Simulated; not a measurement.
# What PBE and HSE06 cost for Y3BN4

The system is a crystal of composition Y3BN4. A run at the HSE06 level (8 atoms, 4×4×4 k mesh) took 2.6 min, on 4 threads of an Arm Neoverse V2.

Cell: 8 atoms, space group Cm, edges of 6.559, 6.559 and 6.827 Å, angles of 123.4°, 123.4° and 35.2°, 17.29 Å³ per atom. Single points with forces, stress and bands on a path, run with an electronic-structure code. Settings: no spin polarisation. Each run used 4 threads of an Arm Neoverse V2.

| Method | Basis | k mesh | Gap (eV) | Pressure (GPa) | Largest force (eV/Å) | Wall time |
| --- | --- | --- | --- | --- | --- | --- |
| PBE | PAW, 420 eV | 8×8×6 | 1.68 | 1.2 | 0.384 | 19 s |
| r²SCAN | PAW, 500 eV | 8×8×6 | 1.99 | 0.0 | 0.003 | 35 s |
| HSE06 | PAW, 420 eV | 4×4×4 | 2.54 | −0.8 | 0.285 | 2.6 min |
| PBE0 | PAW, 420 eV | 4×4×4 | 3.23 | −0.8 | 0.281 | 2.7 min |

No ratio to PBE is drawn for r²SCAN, HSE06 or PBE0, since the runs differ in settings.

Starting cell: 8 atoms, space group Cm, edges of 6.618, 6.618 and 6.866 Å, angles of 123.4°, 123.4° and 35°, 17.60 Å³ per atom. Relaxation of cell and atoms, computed with an electronic-structure code. Further output: fields on a grid. Settings: plane waves to 500 eV with PAW; a 6×6×4 k mesh; no spin polarisation. r²SCAN took 1.8 min on 4 threads of an Arm Neoverse V2. Result: relaxed volume 17.29 Å³/atom, gap 1.99 eV.

The HSE06 run was launched with `dft run input.yaml --threads 4 --pin off --max-ram 6451MiB --backend cpu --events-out ev --progress --plain --runs-dir out`.

Times are wall-clock times, each measured once on a shared host, where other jobs can slow it. The program was a development build of December 2026, and later builds may differ in speed. Gaps are read on the k mesh, which can miss the band edges. The results hold for the settings shown, and need not be converged.
